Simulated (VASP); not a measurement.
# What PBE and HSE06 cost for WB2

The system is a crystal of composition WB2. A run at the HSE06 level (3 atoms, 5×5×5 k mesh) finished in 9.0 min in VASP, with 1 MPI rank on an Intel Xeon 6975P-C (Granite Rapids).

Cell: 3 atoms, space group I4/mmm, edges of 2.692, 2.692 and 3.812 Å, angles of 69.3°, 69.3° and 90°, 7.98 Å³ per atom. Single points with forces and stress, computed with VASP 6.6.1. Settings: no spin polarisation.
- PBE (plane waves to 500 eV with PAW (B, W_sv); 10×10×10 mesh): 26 s with 1 MPI rank on an Intel Xeon Platinum 8481C (Sapphire Rapids); no gap, pressure 85.7 GPa, largest force 1.204 eV/Å
- HSE06 (plane waves to 520 eV with PAW (B, W_sv); 5×5×5 mesh; also fields on a grid): 9.0 min with 1 MPI rank on an Intel Xeon 6975P-C (Granite Rapids); no gap, pressure 80.3 GPa, largest force 2.073 eV/Å

No ratio is drawn from the two times, since the runs differ in hardware and settings. The forces show that the atoms are well away from equilibrium. The time of HSE06 includes a first step with PBE, which took 3.6 s.

Each step of the HSE06 run was launched with `mpirun -np 1 vasp_std > vasp.out`.

Times are wall-clock times, each measured once on a shared host, where other jobs can slow it. The 5×5×5 mesh is coarse, and a denser one would cost more. The results hold for the settings shown, and need not be converged.
